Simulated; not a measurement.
The cost of calculations on Si31C32Sb

The system is a supercell of composition Si31C32Sb with a charge of +1 per cell. A run at the HSE06 level (64 atoms, 1×1×1 k mesh) finished in 18 s, on one NVIDIA H100 GPU and 2 threads of an AMD EPYC 7R13 (Zen 3).

Cell: 64 atoms, edges of 8.714 Å, angles of 90°, 10.34 Å³ per atom. Single points with forces, populations and analysis of states, run with an electronic-structure code. Settings: no spin polarisation. Each run used one NVIDIA H100 GPU and 2 threads of an AMD EPYC 7R13 (Zen 3).

Method  Basis        k mesh         Gap (eV)  Largest force (eV/Å)  Wall time  Notes
PBE     PAW, 420 eV  1×1×1 shifted  2.45      0.077                 3.8 s      symmetry off
PBEsol  PAW, 420 eV  1×1×1          1.16      0.218                 3.4 s
r²SCAN  PAW, 500 eV  1×1×1 shifted  2.85      0.062                 7.4 s      symmetry off
HSE06   PAW, 420 eV  1×1×1          –         0.396                 18 s

No ratio to PBE is drawn for r²SCAN or HSE06, since the runs differ in settings. At one k point in this cell, the results of HSE06 may be off.

The HSE06 run was launched with:
    dft run in.yaml --threads 2 --pin off --max-ram 20900MiB --runs-dir r --events-out ev --progress --plain --backend cuda --devices 0, --max-vram 18GiB

Times are wall-clock times, each measured once on a host shared with other jobs, which makes it rough. Other jobs may have used the GPU too. The program was a development build of December 2026, and later builds may differ in speed. Gaps lie between the cell's highest filled and lowest empty level on the k mesh. The 1×1×1 mesh is coarse, and a denser one would cost more. Results belong to these settings; their convergence is not shown here.
